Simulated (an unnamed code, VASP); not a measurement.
# How long does r²SCAN take for Pt4Au4?

The system is an interface cell of composition Pt4Au4. A run at the r²SCAN level (8 atoms, 12×12×2 k mesh) finished in 28 min in VASP, with 1 MPI rank on an Intel Xeon.

Cell: 8 atoms, edges of 2.916, 2.916 and 22.558 Å, angles of 90°, 58.9° and 120°. Single point with forces and stress, computed with VASP 6.6.1. Settings: plane waves to 440 eV with PAW (Au, Pt); a 12×12×2 k mesh; no spin polarisation. r²SCAN took 28 min with 1 MPI rank on an Intel Xeon. Result: no gap, largest force 0.011 eV/Å.

The time of r²SCAN includes a first step with PBE, which took 7.6 min.

Another structure of this composition, at the start: 8 atoms, edges of 2.916, 2.916 and 22.613 Å, angles of 90°, 58.9° and 120°. Relaxation of the atoms and part of the cell, run with the unnamed code. Further output: populations. Settings: plane waves to 500 eV with PAW; a 12×12×2 k mesh; no spin polarisation; r²SCAN. Result: no gap.

Another structure of this composition, at the start: 8 atoms, edges of 2.770, 2.770 and 22.992 Å, angles of 90°, 60.7° and 120°. Relaxation of the atoms and part of the cell, run with the unnamed code. Further output: populations and fields on a grid. Settings: plane waves to 420 eV with PAW; a 15×15×2 k mesh; no spin polarisation; PBEsol. Result: no gap.

Each step of the r²SCAN (VASP) run was launched with `mpirun -np 1 vasp_std > vasp.out`.

Each time is the wall time of a single run on a shared host, where other jobs can slow it. The results hold for the settings shown, and need not be converged.
